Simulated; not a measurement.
What PBE and CCSDT(Q) cost for TiNH2

TiNH2 has 4 atoms, and is taken here with a charge of +1 and with spin multiplicity 3, which need not be its ground state. A run at the CCSDT(Q)/def2-SVP level (55 basis functions) needed 2.8 min, on 1 thread of an Arm Neoverse V2. Every run below took under five minutes.

Neighbour distances: Ti–N 2.21 Å, N–H 1.02 Å. Single points, computed with an electronic-structure code.

Method    Basis                       Energy (hartree)  Correlation energy (hartree)  Wall time  Hardware                                            Notes
PBE       def2-SVP (55 functions)     −904.65008        –                             43 s       1 thread, Arm Neoverse V2                           unrestricted
r²SCAN    def2-SVP (55 functions)     −904.88728        –                             80 s       1 thread, Arm Neoverse V2                           unrestricted
HF        def2-SVP (55 functions)     −903.66006        –                             12 s       1 thread, Arm Neoverse V2                           unrestricted
B3LYP     def2-SVP (55 functions)     −904.96222        –                             21 s       1 thread, Arm Neoverse V2                           unrestricted
PBE0      def2-SVP (55 functions)     −904.68162        –                             17 s       1 thread, Arm Neoverse V2                           unrestricted
ωB97M-V   def2-SVP (55 functions)     −904.86237        –                             27 s       1 thread, Arm Neoverse V2                           unrestricted
PBE-QIDH  def2-SVP (55 functions)     −904.44501        –                             14 s       1 thread, Arm Neoverse V2                           10 frozen orbitals; unrestricted
RPA@PBE   def2-SVP (55 functions)     −903.99891        −0.40315                      59 s       1 thread, Arm Neoverse V2                           10 frozen orbitals; unrestricted
CCSD(T)   def2-SVP (55 functions)     −903.87836        −0.23208                      77 s       1 thread, Arm Neoverse V2                           10 frozen orbitals; unrestricted
CCSD(T)   def2-TZVPP (123 functions)  −904.11181        −0.28840                      74 s       1 × NVIDIA H100 + 2 threads, AMD EPYC 7R13 (Zen 3)  10 frozen orbitals; restricted open-shell; also forces
CCSDT(Q)  def2-SVP (55 functions)     −903.88138        −0.23510                      2.8 min    1 thread, Arm Neoverse V2                           10 frozen orbitals; unrestricted

No ratio to PBE/def2-SVP is drawn for the higher levels, because of different hardware or settings or searches for a lower state. Some correlated runs don't start from the lowest Hartree–Fock determinant. ⟨S²⟩ of the unrestricted determinant reaches 2.99, against 2.00 for a pure spin state. CCSDT(Q)/def2-SVP lies 3.02 millihartree below CCSD(T)/def2-SVP. The T1 diagnostic reaches 0.052, so coupled cluster is less dependable here than usual.

Another geometry was used too. Neighbour distances: Ti–N 1.84 Å, N–H 1.02 Å. Single points, run with an electronic-structure code. Each run used 1 thread of an Arm Neoverse V2.

Method          Basis                    Energy (hartree)  Wall time  Notes
PBE             def2-SVP (55 functions)  −904.68272        41 s       unrestricted
SC-NEVPT2(6,5)  6-31G (42 functions)     −903.87064        23 s       frozen core; restricted open-shell; also forces

No cost ratio is given, since the runs differ in settings.

Another geometry was used too. Neighbour distances: Ti–N 1.91 Å, N–H 1.01 Å. Single points, computed with an electronic-structure code. Settings: def2-SVP (55 functions). Each one ran with 1 thread of an Arm Neoverse V2.

Method  Energy (hartree)  Correlation energy (hartree)  Wall time  Notes
PBE     −904.68039        –                             44 s       unrestricted
MP2     −903.87793        −0.20823                      12 s       10 frozen orbitals; restricted open-shell

No cost ratio is given, since the runs differ in settings.

The CCSDT(Q)/def2-SVP run was launched with:
    dft run in.yaml --threads 1 --pin off --events-out ev --progress --plain --max-ram 2393MiB

Times are wall-clock times, each measured once on a host shared with other jobs, which makes it rough. Other jobs may have used the GPU too. The program was a development build of December 2026, and later builds may differ in speed. Unless noted, its times include a search for a lower state from other starts. Results belong to these settings; their convergence is not shown here.
